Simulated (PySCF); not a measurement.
# The cost of calculations on CHF3O

CHF3O (SMILES OC(F)(F)F) has 6 atoms, and is taken here as neutral and with spin multiplicity 1. An NMR calculation at the B3LYP/pcSseg-2 level (194 basis functions) needed 9.7 s in PySCF, on 1 thread of an Arm Neoverse V1. Every run below took under five minutes.

Neighbour distances: C–F 1.32 to 1.34 Å, C–O 1.34 Å, O–H 0.96 Å. Single points, computed with PySCF 2.14.0.

| Method | Basis | Energy (hartree) | Correlation energy (hartree) | HOMO–LUMO gap (eV) | Dipole (D) | Wall time | Hardware | Notes |
| --- | --- | --- | --- | --- | --- | --- | --- | --- |
| BLYP | def2-SVP (75 functions) | −413.10853 | – | 8.40 | 1.95 | 39 s | 1 thread, Intel Xeon at 2.5 GHz (Skylake/Cascade Lake) | also forces |
| TPSS | cc-pVDZ (75 functions) | −413.52764 | – | 8.94 | 1.92 | 61 s | 1 thread, Intel Xeon at 2.5 GHz (Skylake/Cascade Lake) | also forces |
| HF | def2-SVP (75 functions) | −411.32489 | – | 20.16 | 2.22 | 9.4 s | 1 thread, Intel Xeon at 2.5 GHz (Skylake/Cascade Lake) | also forces |
| B3LYP | 6-31G* (77 functions) | −413.45671 | – | 11.20 | 1.96 | 43 s | 1 thread, Intel Xeon at 2.5 GHz (Skylake/Cascade Lake) | Cartesian functions; also forces |
| PBE0 | def2-SVP (75 functions) | −412.76314 | – | 11.77 | 2.06 | 50 s | 1 thread, Intel Xeon at 2.5 GHz (Skylake/Cascade Lake) | also forces |
| TPSSh | def2-SVP (75 functions) | −413.14649 | – | 10.29 | 2.02 | 57 s | 1 thread, Intel Xeon at 2.5 GHz (Skylake/Cascade Lake) | also forces |
| G₀W₀@BP86 | cc-pVDZ (75 functions) | – | – | 16.35 | – | 12 s | 1 thread, Arm Neoverse V2 |  |
| CCSD(T) | def2-SVP (75 functions) | −412.21817 | −0.89328 | – | – | 44 s | 1 thread, Intel Xeon at 2.5 GHz (Skylake/Cascade Lake) | 5 frozen orbitals |

At the same numerical settings on the same kind of machine, TPSSh/def2-SVP took about 1.5 times as long as BLYP/def2-SVP. No ratio to BLYP/def2-SVP is drawn for the other higher levels, because of different hardware or settings or possibly different loads on the hosts. The GW gap is that between quasiparticle levels.

Another geometry was used too. Neighbour distances: C–F 1.32 to 1.34 Å, C–O 1.34 Å, O–H 0.97 Å. NMR calculations, computed with PySCF 2.14.0 (with in-house routines). Settings: pcSseg-2 (194 functions); density fitting. Hardware for each run: 1 thread of an Arm Neoverse V1.

| Method | Mean C shielding (ppm) | Mean H shielding (ppm) | HOMO–LUMO gap (eV) | Wall time |
| --- | --- | --- | --- | --- |
| PBE | 41.6 | 28.24 | 8.08 | 15 s |
| B3LYP | 45.0 | 28.22 | 10.17 | 9.7 s |

With matching settings and hardware, B3LYP took about 0.65 times as long as PBE. A ratio under one can come from fewer iterations or a quieter host.

The CCSD(T)/def2-SVP run was launched with `OMP_NUM_THREADS=1 python job.py`.

Each time is the wall time of a single run on a shared host, where other jobs can slow it. The results hold for the settings shown, and need not be converged.
